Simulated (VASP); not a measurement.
# The cost of calculations on SrPb7Se8

The system is a crystal of composition SrPb7Se8. A run at the HSE06 level (16 atoms, 2×2×2 k mesh) finished in 30 min in VASP, with 4 MPI ranks on an Intel Xeon 6975P-C (Granite Rapids).

Cell: 16 atoms, space group Fm-3m, edges of 8.656 Å, angles of 60°, 28.66 Å³ per atom. Single point with forces, stress and bands on a path, run with VASP 6.6.1. Settings: plane waves to 520 eV with PAW (Pb_d, Se, Sr_sv); a 2×2×2 k mesh; no spin polarisation. HSE06 (PRECFOCK = Fast) took 30 min with 4 MPI ranks on an Intel Xeon 6975P-C (Granite Rapids). Result: gap 0.77 eV, pressure 1.8 GPa, largest force 0.022 eV/Å.

The time of HSE06 includes a first step with PBE, which took 30 s.

Starting cell: 16 atoms, space group Fm-3m, edges of 8.676 Å, angles of 60°, 28.86 Å³ per atom. Relaxation of cell and atoms, computed with VASP 6.6.1. Settings: plane waves to 600 eV with PAW (Pb_d, Se, Sr_sv); a 4×4×4 k mesh; no spin polarisation. PBEsol took 6.5 min with 4 MPI ranks on an Intel Xeon 6975P-C (Granite Rapids). Result: relaxed volume 28.66 Å³/atom, gap 0.26 eV.

Each step of the HSE06 run was launched with `mpirun -np 4 vasp_std > vasp.out`.

Each time is the wall time of a single run on a host shared with other jobs, which makes it rough. Gaps are read on the k mesh, which can miss the band edges. Results belong to these settings; their convergence is not shown here.
